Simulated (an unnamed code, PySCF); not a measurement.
# C3H6BFO2 at 6 levels of theory: results, times and hardware

C3H6BFO2 (SMILES FC1CCOBO1) has 13 atoms, and is taken here as neutral and with spin multiplicity 1. An NMR calculation at the PBE0/pcSseg-1 level (149 basis functions) needed 14 s in PySCF, on 1 thread of an Arm Neoverse V1.

Neighbour distances include: C–F 1.37 Å, C–O 1.38 to 1.41 Å, B–O 1.35 to 1.37 Å, C–C 1.51 to 1.52 Å. NMR calculations, run with PySCF 2.14.0 (with in-house routines). Settings: pcSseg-1 (149 functions); density fitting. Each run used 1 thread of an Arm Neoverse V1.
- BP86: 21 s; mean C shielding 112.9 ppm, mean H shielding 27.57 ppm, HOMO–LUMO gap 6.96 eV
- PBE: 22 s; mean C shielding 113.2 ppm, mean H shielding 27.50 ppm, HOMO–LUMO gap 6.85 eV
- B97-2: 13 s; mean C shielding 119.7 ppm, mean H shielding 27.81 ppm, HOMO–LUMO gap 9.20 eV
- PBE0: 14 s; mean C shielding 120.1 ppm, mean H shielding 27.67 ppm, HOMO–LUMO gap 9.48 eV
- ωB97X-D: 17 s; mean C shielding 120.3 ppm, mean H shielding 27.84 ppm, HOMO–LUMO gap 13.33 eV

At the same numerical settings on the same kind of machine, PBE0 took about 0.66 times as long as PBE. A ratio under one can come from fewer iterations or a quieter host.

Another geometry was used too. Neighbour distances include: C–F 1.38 Å, C–O 1.38 to 1.41 Å, B–O 1.34 to 1.37 Å, C–C 1.53 Å. Single point, computed with the unnamed code. Settings: def2-SVP (128 functions); no search from other starts. r²SCAN-D4 result: energy −392.66458 hartree.

The r²SCAN-D4/def2-SVP run was launched with `dft run input.yaml --threads 2 --pin off --max-ram 4350MiB --events-out events.jsonl --progress --plain --runs-dir runs`.

Times are wall-clock times, each measured once on a host shared with other jobs, which makes it rough. The results hold for the settings shown, and need not be converged.
